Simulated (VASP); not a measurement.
How long does r²SCAN take for YbTl2O4Br?

The system is a crystal of composition YbTl2O4Br. A run at the r²SCAN level (8 atoms, 5×5×2 k mesh) took 12 min in VASP, with 1 MPI rank on an AMD EPYC 9R45 (Zen 5).

Cell: 8 atoms, space group P4/mmm, edges of 3.831, 3.831 and 9.087 Å, angles of 90°, 16.67 Å³ per atom. Single points with forces and stress, computed with VASP 6.6.1. Settings: a 5×5×2 k mesh; no spin polarisation.

Method  Basis                          Gap (eV)  Pressure (GPa)  Largest force (eV/Å)  Wall time  Hardware
RPBE    PAW (Br, O, Tl_d, Yb), 600 eV  none      7.9             0.172                 9.3 min    1 MPI rank, Intel Xeon (Emerald Rapids)
r²SCAN  PAW (Br, O, Tl_d, Yb), 520 eV  none      0.4             0.511                 12 min     1 MPI rank, AMD EPYC 9R45 (Zen 5)

No cost ratio is given, since the runs differ in hardware and settings. The time of r²SCAN includes a first step with PBE, which took 3.5 min.

Each step of the r²SCAN run was launched with:
    mpirun -np 1 vasp_std > vasp.out

Times are wall-clock times, each measured once on a host shared with other jobs, which makes it rough. Results belong to these settings; their convergence is not shown here.
